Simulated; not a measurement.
# Timings for LiSi24: PBEsol and HSE06

The system is a supercell of composition LiSi24 with a charge of +1 per cell. A run at the HSE06 level (25 atoms, 1×1×1 shifted k mesh) finished in 7.4 s, on one NVIDIA H100 GPU and 4 threads of an AMD EPYC 7R13 (Zen 3).

Cell: 25 atoms, edges of 7.683, 7.683 and 11.525 Å, angles of 60°, 19.24 Å³ per atom. Single point with forces, populations and analysis of states, run with an electronic-structure code. Settings: plane waves to 420 eV with PAW; a 1×1×1 shifted k mesh; no spin polarisation; symmetry off. HSE06 took 7.4 s on one NVIDIA H100 GPU and 4 threads of an AMD EPYC 7R13 (Zen 3). Result: largest force 0.091 eV/Å.

At one k point in this cell, the results of HSE06 may be off.

Starting cell: 25 atoms, edges of 7.683, 7.683 and 11.525 Å, angles of 60°, 19.24 Å³ per atom. Its atoms' positions may differ from those above. Relaxation of the atoms, run with an electronic-structure code. Further output: populations. Settings: plane waves to 420 eV with PAW; a 1×1×1 shifted k mesh; no spin polarisation; symmetry off. PBEsol took 6.9 s on one NVIDIA H100 GPU and 4 threads of an AMD EPYC 7R13 (Zen 3). Result: gap 0.98 eV.

The HSE06 run was launched with `dft run in.yaml --threads 4 --pin off --max-ram 42750MiB --runs-dir r --events-out ev --progress --plain --backend cuda --devices 0, --max-vram 37GiB`.

Each time is the wall time of a single run on a shared host, where other jobs can slow it. Other jobs may have used the GPU too. The program was a development build of December 2026, and later builds may differ in speed. Gaps lie between the cell's highest filled and lowest empty level on the k mesh. The 1×1×1 mesh is coarse, and a denser one would cost more. The results hold for the settings shown, and need not be converged.
